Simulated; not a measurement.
# The cost of calculations on CAlF

CAlF has 3 atoms, and is taken here as neutral and with spin multiplicity 3, which need not be its ground state. A run at the CCSD(T)/def2-QZVPP level (184 basis functions) took 26 s, on 4 threads of an AMD EPYC 9R45 (Zen 5). Every run below took under a minute.

Neighbour distances: Al–C 1.93 Å, C–F 1.28 Å. Single points, run with an electronic-structure code. Settings: unrestricted.

| Method | Basis | Energy (hartree) | Correlation energy (hartree) | Wall time | Hardware | Notes |
| --- | --- | --- | --- | --- | --- | --- |
| PBE | cc-pVDZ (46 functions) | −379.96410 | – | 1.2 s | 1 thread, Arm Neoverse V1 |  |
| B97M-V | cc-pVDZ (46 functions) | −380.14716 | – | 5.5 s | 1 thread, Arm Neoverse V1 |  |
| r²SCAN | cc-pVDZ (46 functions) | −380.14951 | – | 3.7 s | 1 thread, Arm Neoverse V1 |  |
| HF | cc-pVDZ (46 functions) | −379.12289 | – | 1.3 s | 1 thread, Arm Neoverse V1 |  |
| B3LYP | cc-pVDZ (46 functions) | −380.26000 | – | 1.5 s | 1 thread, Arm Neoverse V1 |  |
| PBE0 | cc-pVDZ (46 functions) | −379.98521 | – | 1.8 s | 1 thread, Arm Neoverse V1 |  |
| ωB97M-V | cc-pVDZ (46 functions) | −380.19114 | – | 8.0 s | 1 thread, Arm Neoverse V1 |  |
| B2PLYP | cc-pVDZ (46 functions) | −380.00814 | – | 2.3 s | 1 thread, Arm Neoverse V1 | 7 frozen orbitals |
| RPA@PBE | cc-pVDZ (46 functions) | −379.61918 | −0.53658 | 2.6 s | 1 thread, Arm Neoverse V1 | 7 frozen orbitals |
| CCSD(T) | cc-pVDZ (46 functions) | −379.47211 | −0.34923 | 5.5 s | 1 thread, Arm Neoverse V1 | 7 frozen orbitals |
| CCSD(T) | def2-TZVPP (104 functions) | −379.62308 | −0.44092 | 14 s | 1 × NVIDIA H100 + 2 threads, AMD EPYC 7R13 (Zen 3) | 7 frozen orbitals |
| CCSD(T) | def2-QZVPP (184 functions) | −379.66931 | −0.47456 | 26 s | 4 threads, AMD EPYC 9R45 (Zen 5) | 7 frozen orbitals |
| CCSDT(Q) | cc-pVDZ (46 functions) | −379.47460 | −0.35171 | 53 s | 1 thread, Arm Neoverse V1 | 7 frozen orbitals |

No ratio to PBE/cc-pVDZ is drawn for the higher levels, because of different hardware or settings or searches for a lower state. ⟨S²⟩ of the unrestricted determinant reaches 2.23, against 2.00 for a pure spin state. CCSDT(Q)/cc-pVDZ lies 2.49 millihartree below CCSD(T)/cc-pVDZ. The T1 diagnostic reaches 0.046, so coupled cluster is less dependable here than usual.

The CCSD(T)/def2-QZVPP run was launched with `dft run in.yaml --threads 4 --pin off --events-out ev --progress --plain --max-ram 9574MiB`.

Times are wall-clock times, each measured once on a shared host, where other jobs can slow it. Other jobs may have used the GPU too. The program was a development build of December 2026, and later builds may differ in speed. Unless noted, its times include a search for a lower state from other starts. The results hold for the settings shown, and need not be converged.
